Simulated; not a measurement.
# Timings for La2Br6: PBE, RPA@PBE and more

La2Br6 has 8 atoms, and is taken here as neutral and with spin multiplicity 1. A run at the RPA@PBE/def2-SVP level (256 basis functions) needed 23 s, on 4 threads of an Arm Neoverse V2, building on an earlier run. Every run below took under a minute.

Neighbour distances: La–La 3.97 Å, La–Br 2.76 to 3.31 Å. Single points, computed with an electronic-structure code. Settings: no search from other starts; core potential; started from an earlier run. Hardware for each run: 4 threads of an Arm Neoverse V2.
- PBE-D4 (def2-SVP, 256 functions): 8.5 s; energy −15504.55737 hartree, HOMO–LUMO gap 3.16 eV
- r²SCAN-D4 (def2-TZVP, 368 functions): 33 s; energy −15508.65769 hartree, HOMO–LUMO gap 3.67 eV
- B3LYP-D4 (def2-TZVP, 368 functions): 32 s; energy −15508.91359 hartree, HOMO–LUMO gap 4.55 eV
- PBE0-D4 (def2-SVP, 256 functions): 18 s; energy −15505.06146 hartree, HOMO–LUMO gap 4.96 eV
- MP2 (def2-SVP, 256 functions; 54 frozen orbitals): 19 s; energy −15497.27094 hartree, correlation energy −1.70753 hartree
- RPA@PBE (def2-SVP, 256 functions; 54 frozen orbitals): 23 s; energy −15497.89764 hartree, correlation energy −2.43753 hartree

No ratio to PBE-D4/def2-SVP is drawn for the higher levels, because of different settings or a start from an earlier run.

The RPA@PBE/def2-SVP run was launched with `dft run in.yaml --threads 4 --pin off --events-out ev --progress --plain --max-ram 6963MiB`.

Each time is the wall time of a single run on a host shared with other jobs, which makes it rough. The program was a development build of December 2026, and later builds may differ in speed. The results hold for the settings shown, and need not be converged.
